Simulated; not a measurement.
Timings for Si2NH6OCl: r²SCAN, CCSD(T) and more

Si2NH6OCl (SMILES N[SiH2]O[SiH2]Cl) has 11 atoms, and is taken here as neutral and with spin multiplicity 1. A run at the CCSD(T)/def2-SVP level (112 basis functions) needed 5.7 s, on 2 threads of an Intel Xeon 6975P-C (Granite Rapids). Every run below took under ten seconds.

Neighbour distances include: Si–Cl 2.08 Å, Si–O 1.64 to 1.68 Å, Si–N 1.71 Å, Si–H 1.48 to 1.49 Å. Single points, computed with an electronic-structure code. Hardware for each run: 2 threads of an Intel Xeon 6975P-C (Granite Rapids).

Method   Basis                       Energy (hartree)  Correlation energy (hartree)  HOMO–LUMO gap (eV)  Dipole (D)  Wall time  Notes
PBE0     def2-SVPD (166 functions)   −1171.98321       –                             8.13                1.47        3.6 s      also forces
MP2      def2-TZVPP (272 functions)  −1171.34280       −0.88284                      –                   –           5.1 s      17 frozen orbitals
CCSD(T)  def2-SVP (112 functions)    −1170.66841       −0.75043                      –                   –           5.7 s      17 frozen orbitals

No ratio to PBE0/def2-SVPD is drawn for MP2/def2-TZVPP or CCSD(T)/def2-SVP, since the runs differ in settings.

Another geometry was used too. Neighbour distances include: Si–Cl 2.01 Å, Si–O 1.60 to 1.64 Å, Si–N 1.71 Å, Si–H 1.46 Å. Single point, run with an electronic-structure code. Settings: def2-SVP (112 functions); no search from other starts. r²SCAN-D4 took 1.2 s on 2 threads of an Intel Xeon 6975P-C (Granite Rapids). Result: energy −1172.34791 hartree, HOMO–LUMO gap 7.05 eV.

The CCSD(T)/def2-SVP run was launched with:
    dft run input.yaml --threads 2 --pin off --max-ram 4350MiB --events-out events.jsonl --progress --plain --runs-dir runs

Times are wall-clock times, each measured once on a shared host, where other jobs can slow it. The times of the program are those of a development build of December 2026. Unless noted, its times include a search for a lower state from other starts. Results belong to these settings; their convergence is not shown here.
